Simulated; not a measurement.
# The cost of calculations on C6HMoNO5

C6HMoNO5 has 14 atoms, and is taken here with a charge of −1 and with spin multiplicity 2. A run at the HSE06-D4/def2-TZVP level (418 basis functions) took 9.6 s, on one NVIDIA H100 GPU and 2 threads of an AMD EPYC 7R13 (Zen 3), building on an earlier run. Every run below took under a minute.

Neighbour distances: Mo–C 2.04 to 2.10 Å, C–O 1.16 Å, C–N 1.19 Å, N–H 1.01 Å. Single points, run with an electronic-structure code. Settings: def2-TZVP (418 functions); unrestricted; no search from other starts; density fitting; core potential. Hardware for each run: one NVIDIA H100 GPU and 2 threads of an AMD EPYC 7R13 (Zen 3).

| Method | Energy (hartree) | Wall time | Notes |
| --- | --- | --- | --- |
| BLYP-D4 | −728.67170 | 27 s | started from an earlier run |
| PBE-D4 | −728.09098 | 13 s | started from an earlier run |
| r²SCAN-D4 | −728.45167 | 15 s | started from an earlier run |
| HSE06-D4 | −727.95651 | 9.6 s | started from an earlier run |
| PBE0-D4 | −727.98627 | 14 s |  |
| r²SCAN0-D4 | −728.25232 | 15 s | started from an earlier run |

No ratio to PBE-D4 is drawn for the higher levels, because of different settings or a start from an earlier run. The highest filled level lies above zero in at least one run, where the extra charge is then held only by the finite basis.

The HSE06-D4 run was launched with `dft run in.yaml --threads 2 --pin off --events-out ev --progress --plain --max-ram 32768MiB --backend cuda --devices 0, --max-vram 18GiB`.

Times are wall-clock times, each measured once on a host shared with other jobs, which makes it rough. Other jobs may have used the GPU too. The times of the program are those of a development build of December 2026. Results belong to these settings; their convergence is not shown here.
